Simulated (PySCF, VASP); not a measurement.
# What G₀W₀@PBE0 cost for CHBrClF

The system is CHBrClF in a periodic box. A run at the G₀W₀@PBE0 level (5 atoms, 1×1×1 k mesh) finished in 34 s in PySCF, on 2 threads of an Arm Neoverse V1, building on an earlier run.

Cell: 5 atoms, edges of 12.000 Å, angles of 90°. Single points, computed with PySCF 2.14.0. Settings: Gaussian basis 6-31g* (all-electron); a 1×1×1 k mesh; no spin polarisation; integrals read from an earlier run. Hardware for each run: 2 threads of an Arm Neoverse V1.

| Method | Gap (eV) | Correlation energy (eV/atom) | Wall time | Notes |
| --- | --- | --- | --- | --- |
| RPA@PBE | – | −5.408 | 42 s | 16 frozen bands; time includes a second solve with a finite-size correction |
| G₀W₀@PBE0 | 12.20 | – | 34 s | 16 frozen bands |

No ratio is drawn from the two times, because of a start from an earlier run. The 12.20 eV of G₀W₀@PBE0 is a quasiparticle gap; its starting point has 7.76 eV.

Cell: 5 atoms, edges of 12.000 Å, angles of 90°. Its atoms' positions may differ from those above. Single points with forces, stress and fields on a grid, run with VASP 6.6.1. Settings: plane waves to 520 eV with PAW (Br, C, Cl, F, H); a 1×1×1 k mesh; no spin polarisation. Each run used 1 MPI rank on an AMD EPYC 7R43 (Zen 3).

| Method | Gap (eV) | Largest force (eV/Å) |
| --- | --- | --- |
| PBE | 5.19 | 1.184 |
| HSE06-D3(BJ) | 6.74 | 0.532 |

From PBE to HSE06-D3(BJ) the gap goes from 5.19 to 6.74 eV. The forces show that the atoms are well away from equilibrium.

The G₀W₀@PBE0 run was launched with `OMP_NUM_THREADS=2 python -u run.py > log`.

Times are wall-clock times, each measured once on a host shared with other jobs, which makes it rough. Gaps lie between the cell's highest filled and lowest empty level on the k mesh. The results hold for the settings shown, and need not be converged.
